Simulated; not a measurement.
# How long does r²SCAN take for Sr3B2?

The system is a crystal of composition Sr3B2. A run at the r²SCAN level (5 atoms, 12×12×12 k mesh) took 29 s, on 1 thread of an Intel Xeon 6975P-C (Granite Rapids).

Cell: 5 atoms, space group R-3m, edges of 11.781 Å, angles of 17.7°, 26.40 Å³ per atom. Single points with forces and stress, computed with an electronic-structure code. Settings: a 12×12×12 k mesh; no spin polarisation. Hardware for each run: 1 thread of an Intel Xeon 6975P-C (Granite Rapids).
- PBE (plane waves to 420 eV with PAW; also bands on a path, DOS, Bader charges, populations and fields on a grid): 74 s; no gap, pressure 0.0 GPa, largest force 0.005 eV/Å
- r²SCAN (plane waves to 500 eV with PAW): 29 s; no gap, pressure 0.3 GPa, largest force 0.029 eV/Å

No cost ratio is given, since the runs differ in settings.

The r²SCAN run was launched with `dft run input.yaml --threads 1 --pin off --max-ram 2560MiB --backend cpu --events-out ev --progress --plain --runs-dir out`.

Each time is the wall time of a single run on a host shared with other jobs, which makes it rough. The program was a development build of December 2026, and later builds may differ in speed. The results hold for the settings shown, and need not be converged.
